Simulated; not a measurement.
# TiN2H4Br2 at 10 levels of theory: results, times and hardware

TiN2H4Br2 (SMILES [NH2][Ti]([NH2])([Br])[Br]) has 9 atoms, and is taken here as neutral and with spin multiplicity 1. A run at the CCSD(T)/def2-TZVPP level (278 basis functions) took 13 s, on one NVIDIA H100 GPU and 2 threads of an AMD EPYC 7R13 (Zen 3). Every run below took under a minute.

Neighbour distances: Ti–Br 2.37 Å, Ti–N 1.85 Å, N–H 1.01 Å. Single points, run with an electronic-structure code. Hardware for each run: one NVIDIA H100 GPU and 2 threads of an AMD EPYC 7R13 (Zen 3).

| Method | Basis | Energy (hartree) | Correlation energy (hartree) | HOMO–LUMO gap (eV) | Dipole (D) | Wall time | Notes |
| --- | --- | --- | --- | --- | --- | --- | --- |
| PBE-D4 | def2-TZVPP (278 functions) | −6108.85263 | – | 3.07 | 3.47 | 2.6 s | also forces |
| r²SCAN-D4 | def2-TZVPP (278 functions) | −6109.85302 | – | 3.43 | 3.59 | 2.7 s | also forces |
| PBE0-D4 | def2-TZVPP (278 functions) | −6109.03456 | – | 5.27 | – | 2.1 s |  |
| ωB97M-V | def2-TZVPP (278 functions) | −6109.55399 | – | 9.57 | 3.68 | 6.0 s | also forces |
| ωB97X-V | def2-TZVPP (278 functions) | −6109.31219 | – | 9.70 | – | 3.6 s |  |
| B2PLYP | def2-TZVPP (278 functions) | −6108.94507 | – | – | – | 3.1 s | 25 frozen orbitals |
| MP2 | def2-QZVPP (505 functions) | −6106.96006 | −2.13117 | – | – | 6.0 s | 25 frozen orbitals |
| CCSD(T) | def2-TZVPP (278 functions) | −6106.21675 | −1.50704 | – | – | 13 s | 25 frozen orbitals |

No ratio to PBE-D4/def2-TZVPP is drawn for the higher levels, because of different settings or a GPU on a shared host.

Neighbour distances: Ti–Br 2.37 Å, Ti–N 1.85 Å, N–H 1.01 Å. Single points, run with an electronic-structure code. Settings: def2-TZVPP (278 functions). Hardware for each run: 4 threads of an Arm Neoverse V1.

| Method | Energy (hartree) | Correlation energy (hartree) | HOMO–LUMO gap (eV) | Wall time | Notes |
| --- | --- | --- | --- | --- | --- |
| revPBE-D4 | −6109.41407 | – | 3.09 | 4.1 s |  |
| RPA@PBE | −6106.76620 | −2.17305 | – | 12 s | 25 frozen orbitals |

With matching settings and hardware, RPA@PBE took about 2.8 times as long as revPBE-D4.

The CCSD(T)/def2-TZVPP run was launched with `dft run in.yaml --threads 2 --pin off --events-out ev --progress --plain --max-ram 22528MiB --backend cuda --devices 0, --max-vram 18GiB`.

Each time is the wall time of a single run on a shared host, where other jobs can slow it. Other jobs may have used the GPU too. The times of the program are those of a development build of December 2026. Unless noted, its times include a search for a lower state from other starts. Results belong to these settings; their convergence is not shown here.
